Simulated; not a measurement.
# How long does r²SCAN take for La36O55?

The system is a supercell of composition La36O55 with a charge of +1 per cell. A run at the r²SCAN level (91 atoms, 1×1×1 k mesh) finished in 5.0 s, on one NVIDIA H100 GPU and 4 threads of an AMD EPYC 7R13 (Zen 3).

Cell: 91 atoms, edges of 11.822, 11.822 and 12.376 Å, angles of 90°, 90° and 120°, 16.46 Å³ per atom. Single points with forces, computed with an electronic-structure code. Settings: a 1×1×1 k mesh; spin-polarised; total moment held. Each one ran with one NVIDIA H100 GPU and 4 threads of an AMD EPYC 7R13 (Zen 3).
- PBE (plane waves to 420 eV with PAW (an earlier set); started from an earlier run): 2.7 s; gap 0.03 eV, largest force 0.030 eV/Å, net moment 1.00 μB
- r²SCAN (plane waves to 500 eV with PAW (an earlier set)): 5.0 s; gap 0.06 eV, largest force 0.323 eV/Å, net moment 1.00 μB

No cost ratio is given, since the runs differ in settings.

Each time is the wall time of a single run on a shared host, where other jobs can slow it. Other jobs may have used the GPU too. The program was a development build of December 2026, and later builds may differ in speed. With spin, its times can include a search for a lower state. Gaps lie between the cell's highest filled and lowest empty level on the k mesh. Results belong to these settings; their convergence is not shown here.
